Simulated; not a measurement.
# The cost of calculations on AlSiH4Se

AlSiH4Se has 7 atoms, and is taken here with a charge of +1 and with spin multiplicity 1. A run at the CCSD(T)/def2-TZVPP level (188 basis functions) finished in 38 s, on 2 threads of an Intel Xeon Platinum 8259CL (Cascade Lake). Every run below took under a minute.

Neighbour distances include: Si–Se 2.45 Å, Al–Se 2.53 Å, Al–Si 2.36 Å, Se–H 1.48 Å. Single points, computed with an electronic-structure code. Settings: def2-TZVPP (188 functions). Each run used 2 threads of an Intel Xeon Platinum 8259CL (Cascade Lake).
- PBE-D4: 2.3 s; energy −2934.99039 hartree
- r²SCAN-D4: 4.4 s; energy −2935.56961 hartree
- B3LYP-D4: 3.5 s; energy −2935.72378 hartree
- PBE0-D4: 3.7 s; energy −2935.11881 hartree, HOMO–LUMO gap 4.96 eV
- ωB97M-V: 9.5 s; energy −2935.45017 hartree
- CCSD(T) (19 frozen orbitals): 38 s; energy −2933.31208 hartree, correlation energy −0.51071 hartree

On like hardware and at like settings, r²SCAN-D4 took about 2.0 times as long as PBE-D4, ωB97M-V about 4.2 times and CCSD(T) about 17 times.

The CCSD(T) run was launched with `dft run in.yaml --threads 2 --pin off --events-out ev --progress --plain --max-ram 4352MiB`.

Times are wall-clock times, each measured once on a host shared with other jobs, which makes it rough. The program was a development build of December 2026, and later builds may differ in speed. Unless noted, its times include a search for a lower state from other starts. The results hold for the settings shown, and need not be converged.
